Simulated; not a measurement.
# The cost of calculations on Hg2S3

Hg2S3 has 5 atoms, and is taken here as neutral and with spin multiplicity 1. A run at the PBE-QIDH/def2-TZVP level (197 basis functions) took 8.0 s, on 4 threads of an Arm Neoverse V1, building on an earlier run. Every run below took under a minute.

Neighbour distances: Hg–S 2.26 to 2.77 Å, S–S 1.99 Å. Single points, run with an electronic-structure code. Settings: def2-TZVP (197 functions); no search from other starts; core potential; started from an earlier run. Each one ran with 4 threads of an Arm Neoverse V1.

| Method | Energy (hartree) | HOMO–LUMO gap (eV) | Dipole (D) | Wall time | Notes |
| --- | --- | --- | --- | --- | --- |
| PBE-D4 | −1501.19587 | – | 4.54 | 3.1 s | also forces |
| r²SCAN-D4 | −1501.66493 | 0.06 | – | 8.5 s |  |
| PBE0-D4 | −1501.17591 | 1.12 | – | 5.0 s |  |
| ωB97M-V | −1501.32963 | 3.48 | – | 16 s |  |
| PBE-QIDH | −1500.52573 | – | – | 8.0 s | 15 frozen orbitals |

No ratio to PBE-D4 is drawn for the higher levels, since the runs differ in settings.

The PBE-QIDH run was launched with `dft run in.yaml --threads 4 --pin off --events-out ev --progress --plain --max-ram 4787MiB`.

Each time is the wall time of a single run on a host shared with other jobs, which makes it rough. The program was a development build of December 2026, and later builds may differ in speed. Results belong to these settings; their convergence is not shown here.
